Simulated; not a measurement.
# C2H9BOSi: results and run times by method

C2H9BOSi (SMILES BCOC[SiH3]) has 14 atoms, and is taken here as neutral and with spin multiplicity 1. A run at the CCSD(T)/def2-TZVPP level (292 basis functions) took 4.6 min, on 4 threads of an Arm Neoverse V1.

Neighbour distances include: Si–C 1.90 Å, C–O 1.40 to 1.41 Å, B–C 1.55 Å, Si–H 1.49 Å. Single points, run with an electronic-structure code. Each one ran with 4 threads of an Arm Neoverse V1.

| Method | Basis | Energy (hartree) | Correlation energy (hartree) | HOMO–LUMO gap (eV) | Dipole (D) | Wall time | Notes |
| --- | --- | --- | --- | --- | --- | --- | --- |
| LDA | def2-TZVPP (292 functions) | −468.43450 | – | 3.14 | – | 1.5 s |  |
| revPBE-D4 | def2-TZVPP (292 functions) | −471.12107 | – | 3.34 | – | 2.4 s |  |
| B97M-V | def2-TZVPP (292 functions) | −471.12665 | – | 4.03 | – | 12 s |  |
| r²SCAN-D4 | def2-TZVPP (292 functions) | −471.07765 | – | 3.97 | 1.29 | 6.0 s | also forces |
| HSE06-D4 | def2-TZVPP (292 functions) | −470.85839 | – | 4.98 | – | 3.9 s |  |
| PBE0-D4 | def2-TZVPP (292 functions) | −470.87640 | – | 5.77 | – | 3.6 s |  |
| r²SCANh-D4 | def2-TZVPP (292 functions) | −471.06881 | – | 4.88 | – | 6.0 s |  |
| B2PLYP | def2-TZVPP (292 functions) | −470.93425 | – | – | – | 6.5 s | 9 frozen orbitals |
| MP2 | def2-QZVPP (568 functions) | −470.36883 | −0.86795 | – | – | 38 s | 9 frozen orbitals |
| RPA@PBE | def2-TZVPP (292 functions) | −470.83264 | −1.41084 | – | – | 7.5 s | 9 frozen orbitals |
| CCSD(T) | def2-TZVPP (292 functions) | −470.38710 | −0.90391 | – | – | 4.6 min | 9 frozen orbitals |

With matching settings and hardware, B2PLYP/def2-TZVPP took about 4.3 times as long as LDA/def2-TZVPP, RPA@PBE/def2-TZVPP about 5.0 times and CCSD(T)/def2-TZVPP about 190 times. No ratio to LDA/def2-TZVPP is drawn for r²SCAN-D4/def2-TZVPP or MP2/def2-QZVPP, since the runs differ in settings.

The CCSD(T)/def2-TZVPP run was launched with `dft run in.yaml --threads 4 --pin off --events-out ev --progress --plain --max-ram 10444MiB`.

Times are wall-clock times, each measured once on a host shared with other jobs, which makes it rough. The times of the program are those of a development build of December 2026. Unless noted, its times include a search for a lower state from other starts. Results belong to these settings; their convergence is not shown here.
